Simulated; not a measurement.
# CaTe2: results and run times by method

CaTe2 has 3 atoms, and is taken here as neutral and with spin multiplicity 3, which need not be its ground state. A run at the CCSD(T)/def2-TZVPP level (136 basis functions) needed 34 s, on 4 threads of an Intel Xeon at 2.7 GHz, building on an earlier run. Every run below took under a minute.

Neighbour distances: Te–Te 2.66 Å, Ca–Te 3.06 to 3.07 Å. Single points, computed with an electronic-structure code. Settings: unrestricted; no search from other starts. Hardware for each run: 4 threads of an Intel Xeon at 2.7 GHz.

| Method | Basis | Energy (hartree) | Correlation energy (hartree) | Wall time | Notes |
| --- | --- | --- | --- | --- | --- |
| BLYP-D4 | def2-TZVP (136 functions) | −1213.61915 | – | 2.2 s | core potential; started from an earlier run |
| PBE-D4 | def2-TZVP (136 functions) | −1213.47922 | – | 3.0 s | core potential; started from an earlier run |
| r²SCAN-D4 | def2-TZVP (136 functions) | −1213.88290 | – | 5.5 s | core potential; started from an earlier run |
| HF | STO-3G (67 functions) | −13764.34380 | – | 1.6 s |  |
| LC-ωPBE | def2-TZVP (136 functions) | −1213.60399 | – | 6.0 s | core potential; started from an earlier run |
| PBE0-D4 | def2-TZVP (136 functions) | −1213.55848 | – | 4.2 s | core potential; started from an earlier run |
| r²SCAN0-D4 | def2-TZVP (136 functions) | −1213.82773 | – | 5.5 s | core potential; started from an earlier run |
| B2PLYP | def2-TZVP (136 functions) | −1213.20393 | – | 5.0 s | 13 frozen orbitals; core potential; started from an earlier run |
| MP2 | def2-TZVP (136 functions) | −1211.95360 | −1.09480 | 3.6 s | 13 frozen orbitals; core potential; started from an earlier run |
| RPA@PBE | def2-TZVP (136 functions) | −1212.26302 | −1.44744 | 5.5 s | 13 frozen orbitals; core potential; started from an earlier run |
| CCSD(T) | def2-TZVPP (136 functions) | −1211.94681 | −1.08802 | 34 s | 13 frozen orbitals; core potential; started from an earlier run |

No ratio to PBE-D4/def2-TZVP is drawn for the higher levels, because of different settings or a start from an earlier run.

The CCSD(T)/def2-TZVPP run was launched with `dft run in.yaml --threads 4 --pin off --events-out ev --progress --plain --max-ram 3916MiB`.

Times are wall-clock times, each measured once on a host shared with other jobs, which makes it rough. The times of the program are those of a development build of December 2026. The results hold for the settings shown, and need not be converged.
